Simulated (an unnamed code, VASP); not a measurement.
# Be: results and run times by method

The system is a periodic cell of composition Be. A run at the HSE06 level (1 atom, 1×1×1 k mesh) needed 4.5 min in VASP, with 1 MPI rank on an AMD EPYC 9R45 (Zen 5).

Cell: 1 atom, edges of 14.000, 14.400 and 14.800 Å, angles of 90°. Single points with populations, run with VASP 6.6.1. Settings: plane waves to 520 eV with PAW (Be); a 1×1×1 k mesh; spin-polarised; symmetry off.

| Method | Gap (eV) | Wall time | Hardware |
| --- | --- | --- | --- |
| PBE | 3.59 | 6.3 min | 1 MPI rank, Intel Xeon (Emerald Rapids) |
| r²SCAN | 3.93 | 24 min | 1 MPI rank, AMD EPYC 7R43 (Zen 3) |
| HSE06 | 4.51 | 4.5 min | 1 MPI rank, AMD EPYC 9R45 (Zen 5) |
| PBE0 | 5.29 | 3.1 min | 1 MPI rank, AMD EPYC 9R45 (Zen 5) |
| r²SCANh | 4.58 | 21 min | 1 MPI rank, AMD EPYC 7R43 (Zen 3) |

No ratio to PBE is drawn for the higher levels, since the runs differ in hardware. From PBE to HSE06 the gap goes from 3.59 to 4.51 eV. The times of r²SCAN, HSE06, PBE0 and r²SCANh include a first step with PBE, which took 2.2 min, 2.2 min, 1.9 min and 4.7 min.

The cell is the same as above. Single points, computed with the unnamed code. Settings: a 1×1×1 k mesh; spin-polarised; symmetry off.

| Method | Basis | Gap (eV) | Notes |
| --- | --- | --- | --- |
| PBE | PAW (another set), 420 eV | 3.59 | also fields on a grid |
| r²SCAN | PAW (another set), 500 eV | 3.96 |  |
| r²SCAN0 | PAW (another set), 500 eV | 5.48 |  |

No ratio to PBE is drawn for r²SCAN or r²SCAN0, since the runs differ in hardware and settings.

Each step of the HSE06 run was launched with `mpirun -np 1 vasp_gam > vasp.out`.

Times are wall-clock times, each measured once on a host shared with other jobs, which makes it rough. Gaps lie between the cell's highest filled and lowest empty level on the k mesh. Some runs may not have reached the lowest state. The results hold for the settings shown, and need not be converged.
